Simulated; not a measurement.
# What r²SCAN and CCSD(T) cost for C4H4Cl2O3

C4H4Cl2O3 (SMILES O=COC(=O)CC(Cl)Cl) has 13 atoms, and is taken here as neutral and with spin multiplicity 1. A run at the CCSD(T)/def2-SVP level (154 basis functions) took 51 s, on 4 threads of an Arm Neoverse V2. Every run below took under a minute.

Neighbour distances: C–Cl 1.79 to 1.80 Å, C–O 1.19 to 1.39 Å, C–C 1.51 to 1.52 Å, C–H 1.09 to 1.11 Å. Single points, computed with an electronic-structure code. Each one ran with 4 threads of an Arm Neoverse V2.

| Method | Basis | Energy (hartree) | Correlation energy (hartree) | Wall time | Notes |
| --- | --- | --- | --- | --- | --- |
| MP2 | def2-TZVPP (357 functions) | −1299.27843 | −1.70715 | 11 s | 17 frozen orbitals |
| CCSD(T) | def2-SVP (154 functions) | −1298.24091 | −1.43487 | 51 s | 17 frozen orbitals |

No ratio is drawn from the two times, since the runs differ in settings.

Another geometry was used too. Neighbour distances: C–Cl 1.78 Å, C–O 1.18 to 1.38 Å, C–C 1.52 Å, C–H 1.09 to 1.10 Å. Single point, computed with an electronic-structure code. Settings: def2-SVP (154 functions); no search from other starts. r²SCAN-D4 took 2.0 s on 4 threads of an Arm Neoverse V2. Result: energy −1300.08172 hartree.

The CCSD(T)/def2-SVP run was launched with `dft run input.yaml --threads 4 --pin off --max-ram 7830MiB --events-out events.jsonl --progress --plain --runs-dir runs`.

Times are wall-clock times, each measured once on a shared host, where other jobs can slow it. The program was a development build of December 2026, and later builds may differ in speed. Unless noted, its times include a search for a lower state from other starts. The results hold for the settings shown, and need not be converged.
